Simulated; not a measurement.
How long does HSE06 take for CdIn2S4?

The system is a periodic cell of composition CdIn2S4. A run at the HSE06 level (56 atoms, 1×1×1 k mesh) finished in 16 s, on one NVIDIA GB200 GPU and 8 threads of an Arm Neoverse V2.

Cell: 56 atoms, edges of 10.848 Å, angles of 90°, 22.80 Å³ per atom. Single points with forces, populations and analysis of states, run with an electronic-structure code. Settings: a 1×1×1 k mesh; no spin polarisation. Each one ran with one NVIDIA GB200 GPU and 8 threads of an Arm Neoverse V2.

Method  Basis        Gap (eV)  Largest force (eV/Å)  Wall time
r²SCAN  PAW, 500 eV  2.00      0.075                 3.8 s
HSE06   PAW, 420 eV  2.49      0.191                 16 s

No cost ratio is given, since the runs differ in settings.

The HSE06 run was launched with:
    dft run in.yaml --threads 8 --pin off --max-ram 118750MiB --runs-dir r --events-out ev --progress --plain --backend cuda --devices 0, --max-vram 170GiB

Each time is the wall time of a single run on a shared host, where other jobs can slow it. Other jobs may have used the GPU too. The times of the program are those of a development build of December 2026. Gaps are read on the k mesh, which can miss the band edges. Results belong to these settings; their convergence is not shown here.
